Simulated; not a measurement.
# C2H5BeBr: results and run times by method

C2H5BeBr (SMILES C[CH2][Be][Br]) has 9 atoms, and is taken here as neutral and with spin multiplicity 1. A run at the CCSD(T)/def2-TZVP level (159 basis functions) took 43 s, on 2 threads of an Arm Neoverse V2.

Neighbour distances: Be–Br 1.97 Å, C–C 1.54 Å, Be–C 1.67 Å, C–H 1.10 to 1.11 Å. Single points, run with an electronic-structure code. Each run used 2 threads of an Arm Neoverse V2.
- PBE0 (def2-TZVPD, 198 functions; also forces): 5.1 s; energy −2667.79662 hartree, HOMO–LUMO gap 7.79 eV, dipole 1.20 D
- CCSD(T) (def2-TZVP, 159 functions; 11 frozen orbitals): 43 s; energy −2666.54898 hartree, correlation energy −0.74495 hartree

No ratio is drawn from the two times, since the runs differ in settings.

Another geometry was used too. Neighbour distances: Be–Br 1.95 Å, C–C 1.54 Å, Be–C 1.73 Å, C–H 1.09 to 1.10 Å. Single point, computed with an electronic-structure code. Settings: def2-SVP (94 functions); no search from other starts. r²SCAN-D4 took 1.5 s on 2 threads of an Arm Neoverse V2. Result: energy −2667.73202 hartree.

The CCSD(T)/def2-TZVP run was launched with `dft run input.yaml --threads 2 --pin off --max-ram 4350MiB --events-out events.jsonl --progress --plain --runs-dir runs`.

Each time is the wall time of a single run on a host shared with other jobs, which makes it rough. The program was a development build of December 2026, and later builds may differ in speed. Unless noted, its times include a search for a lower state from other starts. Results belong to these settings; their convergence is not shown here.
